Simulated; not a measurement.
What PBE and HSE06 cost for Si11O24

The system is a supercell of composition Si11O24 with a charge of −3 per cell. A run at the HSE06 level (35 atoms, 1×1×1 shifted k mesh) finished in 45 s, on one NVIDIA H100 GPU and 2 threads of an AMD EPYC 7R13 (Zen 3), building on an earlier run.

Cell: 35 atoms, edges of 7.454, 7.454 and 10.042 Å, angles of 70.3°, 70.3° and 71.4°, 13.75 Å³ per atom. Single points with forces, computed with an electronic-structure code. Settings: a 1×1×1 shifted k mesh; spin-polarised; total moment held. Each one ran with one NVIDIA H100 GPU and 2 threads of an AMD EPYC 7R13 (Zen 3).

Method  Basis                         Gap (eV)  Largest force (eV/Å)  Net moment (μB)  Wall time  Notes
PBE     PAW (an earlier set), 550 eV  0.14      0.032                 1.00             11 s
r²SCAN  PAW (an earlier set), 500 eV  0.17      0.632                 1.00             10 s
HSE06   PAW (an earlier set), 420 eV  0.57      1.161                 1.00             45 s       started from an earlier run; also populations, field gradients and analysis of states

No ratio to PBE is drawn for r²SCAN or HSE06, since the runs differ in settings. At one k point in this cell, the results of HSE06 may be off.

Times are wall-clock times, each measured once on a shared host, where other jobs can slow it. Other jobs may have used the GPU too. The program was a development build of December 2026, and later builds may differ in speed. With spin, its times can include a search for a lower state. Gaps lie between the cell's highest filled and lowest empty level on the k mesh. The 1×1×1 mesh is coarse, and a denser one would cost more. Results belong to these settings; their convergence is not shown here.
